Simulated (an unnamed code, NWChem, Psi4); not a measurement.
# How long does MP2 take for Na3H3?

Na3H3 has 6 atoms, and is taken here as neutral and with spin multiplicity 3, which need not be its ground state. A run at the MP2/def2-TZVPD level (132 basis functions) finished in 2.3 min in NWChem, on 1 thread of an Intel Xeon 6975P-C (Granite Rapids).

Neighbour distances: Na–Na 3.42 Å, Na–H 2.06 Å. Single points, run with the unnamed code. Settings: def2-TZVP (114 functions); unrestricted; no search from other starts. Each one ran with 4 threads of an Arm Neoverse V1.

| Method | Energy (hartree) | Notes |
| --- | --- | --- |
| PBE-D4 | −488.16237 | started from an earlier run |
| r²SCAN-D4 | −488.41653 | started from an earlier run |
| PBE0-D4 | −488.19522 |  |

No ratio to PBE-D4 is drawn for r²SCAN-D4 or PBE0-D4, because of different settings or a start from an earlier run.

Another geometry was used too. Neighbour distances: Na–Na 3.04 Å, Na–H 1.72 Å. Single points, run with Psi4 1.11. Settings: def2-TZVP (114 functions); unrestricted. Each one ran with 1 thread of an Intel Xeon 6975P-C (Granite Rapids).

| Method | Energy (hartree) | Dipole (D) | Notes |
| --- | --- | --- | --- |
| ωB97M-V | −488.36994 | 1.14 |  |
| B2PLYP | −488.22380 | – | 3 frozen orbitals; density fitting for correlation |

The geometry is the same as just above. Single point, run with NWChem 7.3.0. Settings: def2-TZVPD (132 functions); unrestricted. MP2 (3 frozen orbitals) took 2.3 min on 1 thread of an Intel Xeon 6975P-C (Granite Rapids). Result: energy −487.62627 hartree, correlation energy −0.55405 hartree.

The MP2/def2-TZVPD run was launched with `nwchem h3na3.nw > h3na3.out`.

Times are wall-clock times, each measured once on a host shared with other jobs, which makes it rough. The unnamed code was a development build of December 2026. The results hold for the settings shown, and need not be converged.
